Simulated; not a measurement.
# Ti2Ga46O72: results and run times by method

The system is a supercell of composition Ti2Ga46O72. A run at the HSE06 level (120 atoms, 1×1×1 shifted k mesh) took 2.9 min, on one NVIDIA H100 GPU and 4 threads of an AMD EPYC 7R13 (Zen 3). Every run below took under five minutes.

Cell: 120 atoms, edges of 12.277, 9.142 and 11.621 Å, angles of 90°, 103.7° and 90°, 10.56 Å³ per atom. Single point with forces, populations and analysis of states, run with an electronic-structure code. Settings: plane waves to 420 eV with PAW; a 1×1×1 shifted k mesh; no spin polarisation; symmetry off. HSE06 took 2.9 min on one NVIDIA H100 GPU and 4 threads of an AMD EPYC 7R13 (Zen 3). Result: gap 0.41 eV, largest force 0.240 eV/Å.

At one k point in this cell, the results of HSE06 may be off.

Starting cell: 120 atoms, edges of 12.277, 9.142 and 11.621 Å, angles of 90°, 103.7° and 90°, 10.56 Å³ per atom. Its atoms' positions may differ from those above. Relaxation of the atoms, computed with an electronic-structure code. Further output: populations. Settings: plane waves to 420 eV with PAW; a 1×1×1 shifted k mesh; no spin polarisation; symmetry off. PBEsol took 28 s on one NVIDIA H100 GPU and 4 threads of an AMD EPYC 7R13 (Zen 3). Result: gap 0.10 eV.

The HSE06 run was launched with `dft run in.yaml --threads 4 --pin off --max-ram 61750MiB --runs-dir r --events-out ev --progress --plain --backend cuda --devices 0, --max-vram 37GiB`.

Times are wall-clock times, each measured once on a shared host, where other jobs can slow it. Other jobs may have used the GPU too. The program was a development build of December 2026, and later builds may differ in speed. Gaps lie between the cell's highest filled and lowest empty level on the k mesh. Results belong to these settings; their convergence is not shown here.
